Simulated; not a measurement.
# What LDA and r²SCAN cost for Cu36N

The system is a supercell of composition Cu36N. A run at the r²SCAN level (37 atoms, 3×3×2 k mesh) took 15 s, on one NVIDIA H100 GPU and 2 threads of an AMD EPYC 7R13 (Zen 3). Every run below took under a minute.

Cell: 37 atoms, edges of 7.701, 7.701 and 10.268 Å, angles of 60°, 11.64 Å³ per atom. Single points with forces, run with an electronic-structure code. Settings: a 3×3×2 k mesh; no spin polarisation. Each one ran with one NVIDIA H100 GPU and 2 threads of an AMD EPYC 7R13 (Zen 3).
- LDA (plane waves to 420 eV with PAW (an earlier set)): 13 s; no gap, largest force 0.144 eV/Å
- PBEsol (plane waves to 420 eV with PAW (an earlier set)): 20 s; no gap, largest force 0.098 eV/Å
- r²SCAN (plane waves to 500 eV with PAW (an earlier set)): 15 s; no gap, largest force 0.048 eV/Å

No ratio to LDA is drawn for r²SCAN, since the runs differ in settings.

Each time is the wall time of a single run on a host shared with other jobs, which makes it rough. Other jobs may have used the GPU too. The program was a development build of December 2026, and later builds may differ in speed. The results hold for the settings shown, and need not be converged.
